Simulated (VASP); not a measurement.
# What PBE and r²SCAN cost for TiRu4

The system is a crystal of composition TiRu4. A run at the r²SCAN level (5 atoms, 10×10×10 k mesh) needed 17 min in VASP, with 1 MPI rank on an Intel Xeon (Emerald Rapids).

Cell: 5 atoms, space group I4/m, edges of 4.726 Å, angles of 99.4°, 99.4° and 132.3°, 14.28 Å³ per atom. Single points with forces and stress, computed with VASP 6.6.1. Settings: a 10×10×10 k mesh; no spin polarisation.
- PBE (plane waves to 500 eV with PAW (Ru_pv, Ti_sv)): 4.6 min with 1 MPI rank on an Intel Xeon; no gap, pressure −0.1 GPa, largest force 0.002 eV/Å
- r²SCAN (plane waves to 550 eV with PAW (Ru_pv, Ti_sv)): 17 min with 1 MPI rank on an Intel Xeon (Emerald Rapids); no gap, pressure −4.1 GPa, largest force 0.128 eV/Å

No ratio is drawn from the two times, since the runs differ in hardware and settings. The time of r²SCAN includes a first step with PBE, which took 4.7 min.

Each step of the r²SCAN run was launched with `mpirun -np 1 vasp_std > vasp.out`.

Times are wall-clock times, each measured once on a host shared with other jobs, which makes it rough. Results belong to these settings; their convergence is not shown here.
